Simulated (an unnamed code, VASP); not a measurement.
# What PBE and G₀W₀+BSE@PBE cost for MgSe

The system is a crystal of composition MgSe. A run at the G₀W₀+BSE@PBE level (2 atoms, 4×4×4 k mesh) took 95 s in VASP, with 1 MPI rank on an Intel Xeon Platinum 8259CL (Cascade Lake).

Cell: 2 atoms, space group Fm-3m, edges of 3.854 Å, angles of 60°, 20.25 Å³ per atom. Single points, computed with VASP 6.6.1. Settings: no spin polarisation.

| Method | Basis | k mesh | Gap (eV) | Lowest direct exciton (eV) | Pressure (GPa) | Correlation energy (eV/atom) | Wall time | Hardware | Notes |
| --- | --- | --- | --- | --- | --- | --- | --- | --- | --- |
| LDA | PAW (Mg, Se), 520 eV | 8×8×8 | 1.65 | – | −2.4 | – | 68 s | 1 MPI rank, Intel Xeon Platinum 8375C (Ice Lake) | also bands on a path |
| PBE | PAW (Mg, Se), 520 eV | 8×8×8 | 1.80 | – | 1.9 | – | 12 s | 1 MPI rank, Intel Xeon Platinum 8375C (Ice Lake) |  |
| TB-mBJ | PAW (Mg, Se), 520 eV | 8×8×8 | 2.79 | – | – | – | 2.5 min | 1 MPI rank, Intel Xeon Platinum 8375C (Ice Lake) | also bands on a path |
| r²SCAN | PAW (Mg, Se), 520 eV | 8×8×8 | 2.46 | – | 0.6 | – | 5.1 min | 1 MPI rank, Intel Xeon Platinum 8375C (Ice Lake) | also bands on a path |
| HSE06 | PAW (Mg, Se), 520 eV | 6×6×6 | 2.65 | – | 0.2 | – | 18 min | 1 MPI rank, Intel Xeon Platinum 8375C (Ice Lake) |  |
| PBE0 | PAW (Mg, Se), 520 eV | 6×6×6 | 3.36 | – | 0.2 | – | 8.9 min | 1 MPI rank, Intel Xeon Platinum 8488C (Sapphire Rapids) | also fields on a grid |
| RPA@PBE | PAW (Mg_GW, Se_GW), 400 eV | 4×4×4 | – | – | – | −5.754 | 8.3 min | 1 MPI rank, Intel Xeon Platinum 8488C (Sapphire Rapids) | response to 250 eV, extrapolated; PRECFOCK = Fast |
| G₀W₀@LDA | PAW (Mg_GW, Se_GW), 450 eV | 4×4×4 | 2.87 | – | – | – | 55 s | 1 MPI rank, Intel Xeon Platinum 8559C (Emerald Rapids) | 124 bands; screening to 120 eV; PRECFOCK = Fast |
| G₀W₀@PBE | PAW (Mg_GW, Se_GW), 450 eV | 4×4×4 | 3.12 | – | – | – | 2.2 min | 1 MPI rank, Intel Xeon 6975P-C (Granite Rapids) | 324 bands; screening to 230 eV; PRECFOCK = Fast |
| evGW@PBE | PAW (Mg_GW, Se_GW), 500 eV | 4×4×4 | 3.49 | – | – | – | 6.6 min | 1 MPI rank, Intel Xeon Platinum 8259CL (Cascade Lake) | 172 bands; screening to 150 eV; 4 iterations; PRECFOCK = Fast |
| G₀W₀+BSE@PBE | PAW (Mg_GW, Se_GW), 450 eV | 4×4×4 | 2.98 | 3.57 | – | – | 95 s | 1 MPI rank, Intel Xeon Platinum 8259CL (Cascade Lake) | 102 bands; screening to 150 eV; BSE over 4 filled and 6 empty bands; PRECFOCK = Fast in GW |

No ratio to PBE is drawn for the higher levels, since the runs differ in hardware or settings. From PBE to r²SCAN the gap goes from 1.80 to 2.46 eV. The 2.87 eV of G₀W₀@LDA is a quasiparticle gap; its starting point has 1.61 eV. The exciton of G₀W₀+BSE@PBE is to be compared with that run's direct quasiparticle gap of 3.94 eV. The times of TB-mBJ, HSE06 and PBE0 include a first step with PBE, which took 26 s, 7.6 s and 5.9 s. Of the 95 s for G₀W₀+BSE@PBE, the GW step itself took 53 s and the BSE step took 20 s. A busy host probably lengthened the runs of LDA, TB-mBJ and r²SCAN.

The starting cell is the same as above. Relaxations of cell and atoms, run with the unnamed code. Settings: no spin polarisation.

| Method | Basis | k mesh | Relaxed volume (Å³/atom) | Gap (eV) |
| --- | --- | --- | --- | --- |
| revPBE | PAW, 420 eV | 8×8×8 | 21.39 | 1.85 |
| r²SCAN | PAW (an earlier set), 500 eV | 8×8×8 | 20.50 | 2.48 |
| HF | PAW, 420 eV | 4×4×4 | 21.71 | 8.52 |
| HSE06 | PAW, 420 eV | 4×4×4 | 20.53 | 2.65 |
| PBE0 | PAW, 420 eV | 4×4×4 | 20.54 | 3.36 |

No ratio to revPBE is drawn for r²SCAN, HSE06 or PBE0, since the runs differ in hardware and settings. A busy host probably lengthened the run of HSE06.

The cell is the same as at the start above. Single points, computed with the unnamed code. Settings: plane waves to 420 eV with PAW; no spin polarisation.

| Method | k mesh | Gap (eV) | Pressure (GPa) | Notes |
| --- | --- | --- | --- | --- |
| PBE | 4×4×4 | 1.79 | 2.5 | also forces, stress, populations and fields on a grid |
| G₀W₀@PBE | 6×6×6 | 3.09 | – | 300 empty bands; screening to 220 eV; contour deformation |

The 3.09 eV of G₀W₀@PBE is a quasiparticle gap; its starting point has 1.82 eV.

Each step of the G₀W₀+BSE@PBE run was launched with `mpirun -np 1 vasp_std > vasp.out`.

Times are wall-clock times, each measured once on a host shared with other jobs, which makes it rough. The unnamed code was a development build of December 2026. Gaps are read on the k mesh, which can miss the band edges. Results belong to these settings; their convergence is not shown here.
